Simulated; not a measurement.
What B97M-V and B3LYP cost for C7H9N

C7H9N (SMILES Cc1ccnc(C)c1) has 17 atoms, and is taken here as neutral and with spin multiplicity 3, which need not be its ground state. A run at the B3LYP-D4/def2-TZVP level (302 basis functions) took 2.0 min, on 4 threads of an Arm Neoverse V1. Every run below took under ten minutes.

Neighbour distances: C–N 1.33 to 1.34 Å, C–C 1.39 to 1.50 Å, C–H 1.08 to 1.09 Å. Single point with forces, computed with an electronic-structure code. Settings: def2-TZVP (302 functions); unrestricted. B3LYP-D4 took 2.0 min on 4 threads of an Arm Neoverse V1. Result: energy −326.91286 hartree, dipole 1.79 D.

Another geometry was used too. Neighbour distances: C–N 1.33 Å, C–C 1.38 to 1.50 Å, C–H 1.08 to 1.09 Å. Single point with forces, computed with an electronic-structure code. Settings: 6-31++G** (198 functions); unrestricted; density fitting; scalar-relativistic. B97M-V took 8.1 min on 2 threads of an AMD EPYC 7R13 (Zen 3). Result: energy −326.91764 hartree, dipole 1.77 D.

The B3LYP-D4/def2-TZVP run was launched with:
    dft run input.yaml --threads 4 --pin off --max-ram 11264MiB --backend cpu --events-out ev --progress --plain --runs-dir out

Times are wall-clock times, each measured once on a shared host, where other jobs can slow it. The program was a development build of December 2026, and later builds may differ in speed. Unless noted, its times include a search for a lower state from other starts. The results hold for the settings shown, and need not be converged.
